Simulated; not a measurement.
Timings for NaGa15N15: PBE, HSE06 and more

The system is a supercell of composition NaGa15N15 with a charge of +1 per cell. A run at the HSE06 level (31 atoms, 1×1×1 shifted k mesh) took 40 s, on 8 threads of an AMD EPYC 7R43 (Zen 3), building on an earlier run.

Cell: 31 atoms, edges of 6.437, 6.437 and 10.487 Å, angles of 90°, 90° and 120°, 12.14 Å³ per atom. Single points with forces, computed with an electronic-structure code. Settings: a 1×1×1 shifted k mesh; no spin polarisation. Hardware for each run: 8 threads of an AMD EPYC 7R43 (Zen 3).

Method  Basis                         Gap (eV)  Largest force (eV/Å)  Wall time  Notes
PBE     PAW (an earlier set), 550 eV  1.83      0.014                 5.7 s
r²SCAN  PAW (an earlier set), 500 eV  2.08      0.231                 6.5 s
HSE06   PAW (an earlier set), 420 eV  2.92      0.245                 40 s       started from an earlier run; also populations and analysis of states

No ratio to PBE is drawn for r²SCAN or HSE06, since the runs differ in settings. At one k point in this cell, the results of HSE06 may be off.

The HSE06 run was launched with:
    dft run input.yaml --threads 8 --pin off --max-ram 18841MiB --backend cpu --events-out ev --progress --plain --runs-dir out

Each time is the wall time of a single run on a shared host, where other jobs can slow it. The program was a development build of December 2026, and later builds may differ in speed. Gaps lie between the cell's highest filled and lowest empty level on the k mesh. The 1×1×1 mesh is coarse, and a denser one would cost more. Results belong to these settings; their convergence is not shown here.
